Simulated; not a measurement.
# Timings for GaNSeF2: HF and r²SCAN

GaNSeF2 (SMILES [F][Ga+][N-][Se]F) has 5 atoms, and is taken here as neutral and with spin multiplicity 3, which need not be its ground state. A run at the r²SCAN-D4/def2-SVP level (106 basis functions) needed 5.1 s, on 2 threads of an Arm Neoverse V2.

Neighbour distances: Se–F 1.89 Å, N–Se 1.67 Å, Ga–F 1.82 Å, Ga–N 1.98 Å. Single points, computed with an electronic-structure code. Settings: unrestricted. Hardware for each run: 2 threads of an Arm Neoverse V2.

| Method | Basis | Energy (hartree) | Wall time | Notes |
| --- | --- | --- | --- | --- |
| r²SCAN-D4 | def2-SVP (106 functions) | −4579.93572 | 5.1 s | no search from other starts |
| HF | STO-3G (51 functions) | −4524.24976 | 9.9 s |  |

No ratio is drawn from the two times, since the runs differ in settings. ⟨S²⟩ of the unrestricted determinant reaches 2.30, against 2.00 for a pure spin state.

The r²SCAN-D4/def2-SVP run was launched with `dft run input.yaml --threads 2 --pin off --max-ram 4350MiB --events-out events.jsonl --progress --plain --runs-dir runs`.

Times are wall-clock times, each measured once on a host shared with other jobs, which makes it rough. The program was a development build of December 2026, and later builds may differ in speed. Unless noted, its times include a search for a lower state from other starts. The results hold for the settings shown, and need not be converged.
